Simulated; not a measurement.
# The cost of calculations on CH2Ge2O

CH2Ge2O (SMILES [CH]1=[Ge]2[OH+][Ge-]12) has 6 atoms, and is taken here as neutral and with spin multiplicity 1. A run at the CCSD(T)/def2-SVP level (102 basis functions) needed 42 s, on 1 thread of an AMD EPYC (Zen 3).

Neighbour distances include: Ge–Ge 2.91 Å, Ge–O 2.05 Å, Ge–C 1.88 Å, O–H 0.97 Å. Single points, run with an electronic-structure code. Each one ran with 1 thread of an AMD EPYC (Zen 3).

| Method | Basis | Energy (hartree) | Correlation energy (hartree) | HOMO–LUMO gap (eV) | Dipole (D) | Wall time | Notes |
| --- | --- | --- | --- | --- | --- | --- | --- |
| PBE0 | def2-TZVPD (203 functions) | −4267.92335 | – | 3.93 | 1.14 | 29 s | also forces |
| MP2 | def2-TZVPP (186 functions) | −4265.52133 | −0.86671 | – | – | 19 s | 20 frozen orbitals |
| CCSD(T) | def2-SVP (102 functions) | −4264.76249 | −0.77596 | – | – | 42 s | 20 frozen orbitals |

No ratio to PBE0/def2-TZVPD is drawn for MP2/def2-TZVPP or CCSD(T)/def2-SVP, since the runs differ in settings.

Another geometry was used too. Neighbour distances include: Ge–Ge 2.92 Å, Ge–O 2.09 to 2.10 Å, Ge–C 1.88 Å, O–H 0.96 Å. Single point, computed with an electronic-structure code. Settings: def2-SVP (102 functions); no search from other starts. r²SCAN-D4 took 6.6 s on 1 thread of an AMD EPYC (Zen 3). Result: energy −4267.84077 hartree, HOMO–LUMO gap 2.51 eV.

The CCSD(T)/def2-SVP run was launched with `dft run input.yaml --threads 1 --pin off --max-ram 2610MiB --events-out events.jsonl --progress --plain --runs-dir runs`.

Each time is the wall time of a single run on a host shared with other jobs, which makes it rough. The times of the program are those of a development build of December 2026. Unless noted, its times include a search for a lower state from other starts. Results belong to these settings; their convergence is not shown here.
